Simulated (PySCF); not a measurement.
# Timings for C5H14OSi2: ωB97X-D and PBE0

C5H14OSi2 has 22 atoms, and is taken here as neutral and with spin multiplicity 1. An NMR calculation at the PBE0/pcSseg-1 level (220 basis functions) took 1.7 min in PySCF, on 1 thread of an Arm Neoverse N1. Every run below took under five minutes.

Neighbour distances include: Si–Si 2.64 Å, Si–C 1.90 to 1.93 Å, C–O 1.39 to 1.41 Å, C–C 1.51 to 1.52 Å. NMR calculations, computed with PySCF 2.14.0 (with in-house routines). Settings: pcSseg-1 (220 functions); density fitting. Each run used 1 thread of an Arm Neoverse N1.
- PBE0 (also field gradients and fields on a grid): 1.7 min; mean C shielding 152.1 ppm, mean H shielding 28.94 ppm, HOMO–LUMO gap 7.01 eV
- ωB97X-D: 1.9 min; mean C shielding 152.4 ppm, mean H shielding 29.10 ppm, HOMO–LUMO gap 10.60 eV

No ratio is drawn from the two times, since the runs differ in settings.

Times are wall-clock times, each measured once on a host shared with other jobs, which makes it rough. The results hold for the settings shown, and need not be converged.
